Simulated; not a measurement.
C3H11GeN: results and run times by method

C3H11GeN (SMILES C[CH2][GeH]([CH3])[NH2]) has 16 atoms, and is taken here as neutral and with spin multiplicity 1. A run at the CCSD(T)/def2-SVP level (143 basis functions) needed 31 s, on 4 threads of an Arm Neoverse V1. Every run below took under a minute.

Neighbour distances include: Ge–N 1.85 Å, Ge–C 1.95 to 1.96 Å, C–C 1.52 Å, Ge–H 1.56 Å. Single points, run with an electronic-structure code. Each one ran with 4 threads of an Arm Neoverse V1.

Method   Basis                       Energy (hartree)  Correlation energy (hartree)  Wall time  Notes
MP2      def2-TZVPP (326 functions)  −2250.93563       −1.01907                      8.4 s      13 frozen orbitals
CCSD(T)  def2-SVP (143 functions)    −2250.38257       −0.93025                      31 s       13 frozen orbitals

No cost ratio is given, since the runs differ in settings.

Another geometry was used too. Neighbour distances include: Ge–N 1.83 Å, Ge–C 1.99 Å, C–C 1.52 Å, Ge–H 1.51 Å. Single point, run with an electronic-structure code. Settings: def2-SVP (143 functions); no search from other starts. r²SCAN-D4 took 2.2 s on 4 threads of an Arm Neoverse V1. Result: energy −2252.20633 hartree.

The CCSD(T)/def2-SVP run was launched with:
    dft run input.yaml --threads 4 --pin off --max-ram 7830MiB --events-out events.jsonl --progress --plain --runs-dir runs

Each time is the wall time of a single run on a shared host, where other jobs can slow it. The program was a development build of December 2026, and later builds may differ in speed. Unless noted, its times include a search for a lower state from other starts. Results belong to these settings; their convergence is not shown here.
